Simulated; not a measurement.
# How long does r²SCAN take for SnSi2H2F?

SnSi2H2F (SMILES F[SiH+][SiH]=[Sn]) has 6 atoms, and is taken here with a charge of +1 and with spin multiplicity 1. A run at the r²SCAN-D4/def2-SVP level (86 basis functions) took 5.1 s, on 1 thread of an AMD EPYC (Zen 3). Every run below took under ten seconds.

Neighbour distances: Sn–Si 2.62 Å, Si–Si 2.36 Å, Si–F 1.62 Å, Si–H 1.47 to 1.56 Å. Single points, computed with an electronic-structure code. Hardware for each run: 1 thread of an AMD EPYC (Zen 3).

| Method | Basis | Energy (hartree) | HOMO–LUMO gap (eV) | Wall time | Notes |
| --- | --- | --- | --- | --- | --- |
| r²SCAN-D4 | def2-SVP (86 functions) | −893.77712 | 1.58 | 5.1 s | no search from other starts; core potential |
| HF | STO-3G (52 functions) | −6633.46130 | – | 2.7 s |  |

No ratio is drawn from the two times, since the runs differ in settings.

The r²SCAN-D4/def2-SVP run was launched with `dft run input.yaml --threads 1 --pin off --max-ram 2610MiB --events-out events.jsonl --progress --plain --runs-dir runs`.

Times are wall-clock times, each measured once on a host shared with other jobs, which makes it rough. The program was a development build of December 2026, and later builds may differ in speed. Unless noted, its times include a search for a lower state from other starts. The results hold for the settings shown, and need not be converged.
